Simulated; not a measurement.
# The cost of calculations on C5H6O2

C5H6O2 (SMILES C=C1CCOC1=O) has 13 atoms, and is taken here as neutral and with spin multiplicity 1. A run at the CCSD(T)/def2-TZVPP level (301 basis functions) needed 19 min, on 4 threads of an Arm Neoverse V2.

Neighbour distances: C–O 1.19 to 1.43 Å, C–C 1.32 to 1.53 Å, C–H 1.08 to 1.09 Å. Single points, run with an electronic-structure code. Each one ran with 4 threads of an Arm Neoverse V2.

| Method | Basis | Energy (hartree) | Correlation energy (hartree) | HOMO–LUMO gap (eV) | Dipole (D) | Wall time | Notes |
| --- | --- | --- | --- | --- | --- | --- | --- |
| BLYP-D4 | def2-TZVPP (301 functions) | −344.63263 | – | 3.94 | – | 2.9 s |  |
| revPBE-D4 | def2-TZVPP (301 functions) | −344.65177 | – | 3.92 | – | 2.7 s |  |
| B97M-V | def2-TZVPP (301 functions) | −344.67967 | – | 4.57 | – | 12 s |  |
| r²SCAN-D4 | def2-TZVPP (301 functions) | −344.53165 | – | 4.36 | 4.68 | 6.5 s | also forces |
| HSE06-D4 | def2-TZVPP (301 functions) | −344.31423 | – | 5.65 | – | 4.1 s |  |
| LC-ωPBE | def2-TZVPP (301 functions) | −344.49176 | – | 11.52 | – | 3.3 s |  |
| PBE0-D4 | def2-TZVPP (301 functions) | −344.33254 | – | 6.44 | – | 3.8 s |  |
| B2PLYP | def2-TZVPP (301 functions) | −344.44522 | – | – | – | 8.0 s | 7 frozen orbitals |
| MP2 | def2-QZVPP (579 functions) | −344.04605 | −1.34460 | – | – | 40 s | 7 frozen orbitals |
| RPA@PBE | def2-TZVPP (301 functions) | −344.59119 | −1.98317 | – | – | 8.0 s | 7 frozen orbitals |
| CCSD(T) | def2-TZVPP (301 functions) | −344.03137 | −1.34489 | – | – | 19 min | 7 frozen orbitals |

On like hardware and at like settings, B2PLYP/def2-TZVPP took about 2.8 times as long as BLYP-D4/def2-TZVPP, RPA@PBE/def2-TZVPP about 2.8 times and CCSD(T)/def2-TZVPP about 410 times. No ratio to BLYP-D4/def2-TZVPP is drawn for r²SCAN-D4/def2-TZVPP or MP2/def2-QZVPP, since the runs differ in settings.

The CCSD(T)/def2-TZVPP run was launched with `dft run in.yaml --threads 4 --pin off --events-out ev --progress --plain --max-ram 11315MiB`.

Each time is the wall time of a single run on a host shared with other jobs, which makes it rough. The program was a development build of December 2026, and later builds may differ in speed. Unless noted, its times include a search for a lower state from other starts. The results hold for the settings shown, and need not be converged.
